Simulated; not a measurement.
# What PBEsol and HSE06 cost for Cu16I3Br13

The system is a periodic cell of composition Cu16I3Br13. A run at the HSE06 level (64 atoms, 1×1×1 k mesh) finished in 34 s, on one NVIDIA GB200 GPU and 8 threads of an Arm Neoverse V2. Every run below took under a minute.

Cell: 64 atoms, space group P1, edges of 11.306 Å, angles of 90°, 22.58 Å³ per atom. Single point with forces, populations and analysis of states, computed with an electronic-structure code. Settings: plane waves to 420 eV with PAW; a 1×1×1 k mesh; no spin polarisation. HSE06 took 34 s on one NVIDIA GB200 GPU and 8 threads of an Arm Neoverse V2. Result: gap 2.31 eV, largest force 0.082 eV/Å.

Starting cell: 64 atoms, space group P1, edges of 11.304 Å, angles of 90°, 22.57 Å³ per atom. Relaxation of the atoms and part of the cell, run with an electronic-structure code. Further output: populations. Settings: plane waves to 420 eV with PAW; a 1×1×1 shifted k mesh; no spin polarisation; symmetry off. PBEsol took 5.9 s on one NVIDIA GB200 GPU and 8 threads of an Arm Neoverse V2. Result: relaxed volume 22.58 Å³/atom, gap 1.47 eV.

The HSE06 run was launched with `dft run in.yaml --threads 8 --pin off --max-ram 118750MiB --runs-dir r --events-out ev --progress --plain --backend cuda --devices 0, --max-vram 170GiB`.

Each time is the wall time of a single run on a shared host, where other jobs can slow it. Other jobs may have used the GPU too. The times of the program are those of a development build of December 2026. Gaps are read on the k mesh, which can miss the band edges. Results belong to these settings; their convergence is not shown here.
